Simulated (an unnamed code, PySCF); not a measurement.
# What BLYP and CCSD(T) cost for C3H4ClNSi

C3H4ClNSi (SMILES C#C[SiH](Cl)N=C) has 10 atoms, and is taken here as neutral and with spin multiplicity 1. A run at the CCSD(T)/def2-TZVPP level (264 basis functions) finished in 3.3 min in the unnamed code, on 4 threads of an Arm Neoverse V1.

Neighbour distances include: Si–Cl 2.06 Å, Si–N 1.72 Å, Si–C 1.81 Å, C–N 1.26 Å. Single points, computed with the unnamed code. Each run used 4 threads of an Arm Neoverse V1.

| Method | Basis | Energy (hartree) | Correlation energy (hartree) | HOMO–LUMO gap (eV) | Dipole (D) | Wall time | Notes |
| --- | --- | --- | --- | --- | --- | --- | --- |
| BLYP-D4 | def2-TZVPP (264 functions) | −921.21043 | – | 3.78 | – | 2.5 s |  |
| revPBE-D4 | def2-TZVPP (264 functions) | −921.08232 | – | 3.78 | – | 2.3 s |  |
| B97M-V | def2-TZVPP (264 functions) | −921.05428 | – | 4.46 | – | 11 s |  |
| r²SCAN-D4 | def2-TZVPP (264 functions) | −921.09470 | – | 4.22 | 1.12 | 6.0 s | also forces |
| BHLYP-D4 | def2-TZVPP (264 functions) | −921.16218 | – | 8.78 | – | 3.8 s |  |
| HSE06-D4 | def2-TZVPP (264 functions) | −920.74976 | – | 5.44 | – | 4.0 s |  |
| PBE0-D4 | def2-TZVPP (264 functions) | −920.77374 | – | 6.24 | – | 3.7 s |  |
| PBE-QIDH | def2-TZVPP (264 functions) | −920.57113 | – | – | – | 7.0 s | 14 frozen orbitals |
| MP2 | def2-QZVPP (488 functions) | −919.96790 | −1.02745 | – | – | 25 s | 14 frozen orbitals |
| RPA@PBE | def2-TZVPP (264 functions) | −920.39807 | −1.55375 | – | – | 6.0 s | 14 frozen orbitals |
| CCSD(T) | def2-TZVPP (264 functions) | −919.95685 | −1.04556 | – | – | 3.3 min | 14 frozen orbitals |

With matching settings and hardware, PBE-QIDH/def2-TZVPP took about 2.8 times as long as BLYP-D4/def2-TZVPP, RPA@PBE/def2-TZVPP about 2.4 times and CCSD(T)/def2-TZVPP about 81 times. No ratio to BLYP-D4/def2-TZVPP is drawn for r²SCAN-D4/def2-TZVPP or MP2/def2-QZVPP, since the runs differ in settings.

Another geometry was used too. Neighbour distances include: Si–Cl 2.06 Å, Si–N 1.74 Å, Si–C 1.83 Å, C–N 1.26 Å. NMR calculation, run with PySCF 2.14.0 (with in-house routines). Settings: pcSseg-2 (286 functions); density fitting; PBE0. Result: mean C shielding 58.2 ppm, mean H shielding 24.85 ppm, HOMO–LUMO gap 6.13 eV.

The CCSD(T)/def2-TZVPP run was launched with `dft run in.yaml --threads 4 --pin off --events-out ev --progress --plain --max-ram 10444MiB`.

Each time is the wall time of a single run on a host shared with other jobs, which makes it rough. The unnamed code was a development build of December 2026, and later builds may differ in speed. Unless noted, its times include a search for a lower state from other starts. The results hold for the settings shown, and need not be converged.
